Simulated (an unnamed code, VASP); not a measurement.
# How long does HSE06 take for BeB2?

The system is a crystal of composition BeB2. A run at the HSE06 level (3 atoms, 6×6×5 k mesh) needed 39 s in the unnamed code, on 2 threads of an Arm Neoverse V2.

Cell: 3 atoms, space group P6/mmm, edges of 2.930, 2.930 and 2.877 Å, angles of 90°, 90° and 120°, 7.13 Å³ per atom. Single points with forces and stress, computed with the unnamed code. Settings: no spin polarisation. Each run used 2 threads of an Arm Neoverse V2.
- PBE (plane waves to 420 eV with PAW; 10×10×9 mesh): 0.50 s; no gap, pressure −0.2 GPa
- r²SCAN (plane waves to 500 eV with PAW; 6×6×5 mesh; also bands on a path): 1.2 s; no gap, pressure −1.1 GPa
- HSE06 (plane waves to 420 eV with PAW; 6×6×5 mesh; also bands on a path): 39 s; no gap, pressure −2.5 GPa
- PBE0 (plane waves to 420 eV with PAW; 6×6×5 mesh): 4.4 s; no gap, pressure −2.7 GPa

No ratio to PBE is drawn for r²SCAN, HSE06 or PBE0, since the runs differ in settings.

The starting cell is the same as above. Relaxations of cell and atoms, computed with VASP 6.6.1. Settings: no spin polarisation.
- LDA (plane waves to 600 eV with PAW (B, Be); 9×9×8 shifted mesh): relaxed volume 6.91 Å³/atom, no gap
- r²SCAN (plane waves to 660 eV with PAW (B, Be); 9×9×8 mesh): relaxed volume 7.13 Å³/atom, no gap

The HSE06 run was launched with `dft run input.yaml --threads 2 --pin off --max-ram 5632MiB --backend cpu --events-out ev --progress --plain --runs-dir out`.

Times are wall-clock times, each measured once on a shared host, where other jobs can slow it. The times of the unnamed code are those of a development build of December 2026. Results belong to these settings; their convergence is not shown here.
